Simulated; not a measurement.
# What PBE and CCSD(T) cost for CH7Al

CH7Al has 9 atoms, and is taken here as neutral and with spin multiplicity 1. A run at the CCSD(T)/def2-TZVPP level (171 basis functions) finished in 14 s, on 2 threads of an Arm Neoverse V1. Every run below took under a minute.

Neighbour distances: Al–C 1.96 Å, Al–H 1.59 Å, C–H 1.09 to 1.10 Å, H–H 0.76 Å. No bond of normal length joins CH5Al and H2, which come within 2.23 Å. Single points, computed with an electronic-structure code. Each run used 2 threads of an Arm Neoverse V1.

| Method | Basis | Energy (hartree) | Correlation energy (hartree) | HOMO–LUMO gap (eV) | Wall time | Notes |
| --- | --- | --- | --- | --- | --- | --- |
| BLYP-D4 | def2-TZVPP (171 functions) | −284.69944 | – | – | 1.4 s |  |
| PBE-D4 | def2-TZVPP (171 functions) | −284.51492 | – | – | 1.4 s |  |
| B97M-V | def2-TZVPP (171 functions) | −284.67210 | – | – | 7.0 s |  |
| r²SCAN-D4 | def2-TZVPP (171 functions) | −284.66605 | – | – | 2.6 s |  |
| B3LYP-D4 | def2-TZVPP (171 functions) | −284.76821 | – | – | 1.8 s |  |
| PBE0-D4 | def2-TZVPP (171 functions) | −284.55217 | – | 7.58 | 1.9 s |  |
| ωB97M-V | def2-TZVPP (171 functions) | −284.65845 | – | – | 6.0 s |  |
| B2PLYP | def2-TZVPP (171 functions) | −284.55870 | – | – | 2.6 s | 6 frozen orbitals |
| MP2 | def2-QZVPP (337 functions) | −284.17176 | −0.32511 | – | 9.5 s | 6 frozen orbitals |
| RPA@PBE | def2-TZVPP (171 functions) | −284.40240 | −0.59124 | – | 2.7 s | 6 frozen orbitals |
| CCSD(T) | def2-TZVPP (171 functions) | −284.19254 | −0.35592 | – | 14 s | 6 frozen orbitals |

With matching settings and hardware, B2PLYP/def2-TZVPP took about 1.8 times as long as PBE-D4/def2-TZVPP, RPA@PBE/def2-TZVPP about 1.9 times and CCSD(T)/def2-TZVPP about 10 times. No ratio to PBE-D4/def2-TZVPP is drawn for MP2/def2-QZVPP, since the runs differ in settings.

The CCSD(T)/def2-TZVPP run was launched with `dft run in.yaml --threads 2 --pin off --events-out ev --progress --plain --max-ram 4352MiB`.

Each time is the wall time of a single run on a shared host, where other jobs can slow it. The program was a development build of December 2026, and later builds may differ in speed. Unless noted, its times include a search for a lower state from other starts. Results belong to these settings; their convergence is not shown here.
